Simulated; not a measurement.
# What PBE and r²SCAN cost for SnCl2

The system is a crystal of composition SnCl2. A run at the r²SCAN level (6 atoms, 4×4×6 k mesh) took 8.3 s, on 2 threads of an Arm Neoverse V2. Every run below took under ten seconds.

Cell: 6 atoms, space group P4_2/mnm, edges of 6.671, 6.671 and 4.296 Å, angles of 90°, 31.86 Å³ per atom. Single points with forces and stress, computed with an electronic-structure code. Settings: a 4×4×6 k mesh; no spin polarisation. Hardware for each run: 2 threads of an Arm Neoverse V2.

| Method | Basis | Gap (eV) | Pressure (GPa) | Largest force (eV/Å) | Wall time | Notes |
| --- | --- | --- | --- | --- | --- | --- |
| PBE | PAW, 420 eV | 2.14 | 0.9 | 0.009 | 4.8 s | also bands on a path |
| r²SCAN | PAW, 500 eV | 2.38 | 0.0 | 0.002 | 8.3 s |  |

No cost ratio is given, since the runs differ in settings.

The r²SCAN run was launched with `dft run input.yaml --threads 2 --pin off --max-ram 3686MiB --backend cpu --events-out ev --progress --plain --runs-dir out`.

Times are wall-clock times, each measured once on a shared host, where other jobs can slow it. The times of the program are those of a development build of December 2026. Gaps are read on the k mesh, which can miss the band edges. Results belong to these settings; their convergence is not shown here.
